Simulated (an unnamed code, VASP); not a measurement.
# What PBE and r²SCAN cost for HgInTe2

The system is a crystal of composition HgInTe2. A run at the r²SCAN level (4 atoms, 9×9×8 k mesh) finished in 77 min in VASP, with 1 MPI rank on an AMD EPYC (Zen 5).

Cell: 4 atoms, space group R3m, edges of 8.102 Å, angles of 34.9°, 38.79 Å³ per atom. Single point, run with the unnamed code. Settings: plane waves to 750 eV with PAW; a 6×6×6 k mesh; no spin polarisation; PBE. Result: no gap.

Another cell: 4 atoms, space group R3m, edges of 4.905, 4.905 and 8.185 Å, angles of 72.6°, 72.6° and 60°, 39.99 Å³ per atom. Single point with forces, stress and fields on a grid, computed with VASP 6.6.1. Settings: plane waves to 550 eV with PAW (Hg, In_d, Te); a 9×9×8 k mesh; no spin polarisation; symmetry off. r²SCAN took 77 min with 1 MPI rank on an AMD EPYC (Zen 5). Result: no gap, pressure −1.0 GPa, largest force 0.074 eV/Å.

The time of r²SCAN includes a first step with PBE, which took 17 min.

Each step of the r²SCAN run was launched with `mpirun -np 1 vasp_std > vasp.out`.

Each time is the wall time of a single run on a host shared with other jobs, which makes it rough. The results hold for the settings shown, and need not be converged.
